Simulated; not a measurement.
# The cost of calculations on Hf2SiAs3

The system is a crystal of composition Hf2SiAs3. A relaxation of cell and atoms at the r²SCAN level (6 atoms, 10×10×6 k mesh) finished in 7.9 min, on 1 thread of an Arm Neoverse V2. Every run below took under ten minutes.

Starting cell: 6 atoms, space group P-4m2, edges of 3.641, 3.641 and 8.166 Å, angles of 90°, 18.04 Å³ per atom. Relaxations of cell and atoms, computed with an electronic-structure code. Settings: a 10×10×6 k mesh; no spin polarisation.

| Method | Basis | Relaxed volume (Å³/atom) | Gap (eV) | Wall time | Hardware |
| --- | --- | --- | --- | --- | --- |
| PBE | PAW, 420 eV | 18.36 | none | 8.5 min | 1 thread, Intel Xeon at 2.7 GHz |
| r²SCAN | PAW, 500 eV | 18.12 | none | 7.9 min | 1 thread, Arm Neoverse V2 |

No cost ratio is given, since the runs differ in hardware and settings.

The r²SCAN run was launched with `dft run input.yaml --threads 1 --pin off --max-ram 2560MiB --backend cpu --events-out ev --progress --plain --runs-dir out`.

Times are wall-clock times, each measured once on a host shared with other jobs, which makes it rough. The times of the program are those of a development build of December 2026. The results hold for the settings shown, and need not be converged.
